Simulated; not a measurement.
# Timings for C2H6CuS2: PBE, CCSD(T) and more

C2H6CuS2 has 11 atoms, and is taken here as neutral and with spin multiplicity 2. A run at the CCSD(T)/def2-SVPD level (176 basis functions) finished in 12 min, on 4 threads of an Arm Neoverse V2, building on an earlier run.

Neighbour distances: Cu–S 2.11 Å, C–S 1.81 Å, C–H 1.09 Å. Single points, run with an electronic-structure code. Settings: unrestricted. Each run used 8 threads of an Intel Xeon 6975P-C (Granite Rapids).

| Method | Basis | Energy (hartree) | Wall time | Notes |
| --- | --- | --- | --- | --- |
| LDA | def2-TZVPPD | −2510.58609 | 10 s |  |
| PBE-D4 | def2-TZVPPD | −2516.15817 | 8.2 s |  |
| r²SCAN-D4 | def2-TZVPPD | −2516.72968 | 8.4 s |  |
| B3LYP-D4 | def2-TZVPPD | −2516.93827 | 7.5 s |  |
| PBE0-D4 | def2-SVPD (176 functions) | −2515.62718 | 2.3 s |  |
| ωB97M-V | def2-TZVPPD | −2516.63228 | 33 s |  |
| B2PLYP | def2-TZVPPD | −2516.21716 | 22 s | 21 frozen orbitals |

No ratio to PBE-D4/def2-TZVPPD is drawn for the higher levels, because of different settings or searches for a lower state.

Another geometry was used too. Neighbour distances: Cu–S 2.19 Å, C–S 1.85 Å, C–H 1.11 Å. Single points, computed with an electronic-structure code. Settings: unrestricted; no search from other starts; started from an earlier run. Hardware for each run: 4 threads of an Arm Neoverse V2.

| Method | Basis | Energy (hartree) | Correlation energy (hartree) | Wall time | Notes |
| --- | --- | --- | --- | --- | --- |
| PBE-D4 | def2-TZVPD (268 functions) | −2516.15162 | – | 8.5 s |  |
| CCSD(T) | def2-SVPD (176 functions) | −2513.65687 | −0.91086 | 12 min | 21 frozen orbitals |

No ratio is drawn from the two times, since the runs differ in settings.

The CCSD(T)/def2-SVPD run was launched with `dft run in.yaml --threads 4 --pin off --events-out ev --progress --plain --max-ram 4787MiB`.

Each time is the wall time of a single run on a host shared with other jobs, which makes it rough. The times of the program are those of a development build of December 2026. Unless noted, its times include a search for a lower state from other starts. Results belong to these settings; their convergence is not shown here.
